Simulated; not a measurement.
# Li3Cd at 2 levels of theory: results, times and hardware

The system is a crystal of composition Li3Cd. A relaxation of cell and atoms at the r²SCAN level (4 atoms, 16×16×16 k mesh) took 2.3 min, on 1 thread of an Arm Neoverse V2.

Starting cell: 4 atoms, space group I4/mmm, edges of 4.984 Å, angles of 129.2°, 129.2° and 74.7°, 18.12 Å³ per atom. Relaxations of cell and atoms, computed with an electronic-structure code. Settings: a 16×16×16 k mesh; no spin polarisation. Each one ran with 1 thread of an Arm Neoverse V2.
- PBE (plane waves to 420 eV with PAW): 2.3 min; relaxed volume 18.43 Å³/atom, no gap
- r²SCAN (plane waves to 500 eV with PAW): 2.3 min; relaxed volume 18.35 Å³/atom, no gap

No cost ratio is given, since the runs differ in settings.

The r²SCAN run was launched with `dft run input.yaml --threads 1 --pin off --max-ram 2560MiB --backend cpu --events-out ev --progress --plain --runs-dir out`.

Times are wall-clock times, each measured once on a host shared with other jobs, which makes it rough. The times of the program are those of a development build of December 2026. The results hold for the settings shown, and need not be converged.
